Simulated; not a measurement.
What PBE and B3LYP cost for C2H4FSi

C2H4FSi has 8 atoms, and is taken here with a charge of +1 and with spin multiplicity 1. A run at the B3LYP-D4/def2-TZVPP level (191 basis functions) needed 3.1 s, on 2 threads of an Arm Neoverse V1. Every run below took under ten seconds.

Neighbour distances: Si–F 1.55 Å, Si–C 1.76 Å, C–H 1.09 Å. Single points, run with an electronic-structure code. Settings: def2-TZVPP (191 functions). Hardware for each run: 2 threads of an Arm Neoverse V1.

Method     Energy (hartree)  HOMO–LUMO gap (eV)  Wall time
PBE-D4     −467.35044        –                   2.2 s
r²SCAN-D4  −467.58022        –                   4.2 s
B3LYP-D4   −467.72659        –                   3.1 s
PBE0-D4    −467.37488        2.94                3.1 s
ωB97M-V    −467.59902        –                   9.5 s

On like hardware and at like settings, r²SCAN-D4 took about 1.9 times as long as PBE-D4, and ωB97M-V about 4.4 times.

The B3LYP-D4 run was launched with:
    dft run in.yaml --threads 2 --pin off --events-out ev --progress --plain --max-ram 4352MiB

Each time is the wall time of a single run on a shared host, where other jobs can slow it. The program was a development build of December 2026, and later builds may differ in speed. Unless noted, its times include a search for a lower state from other starts. Results belong to these settings; their convergence is not shown here.
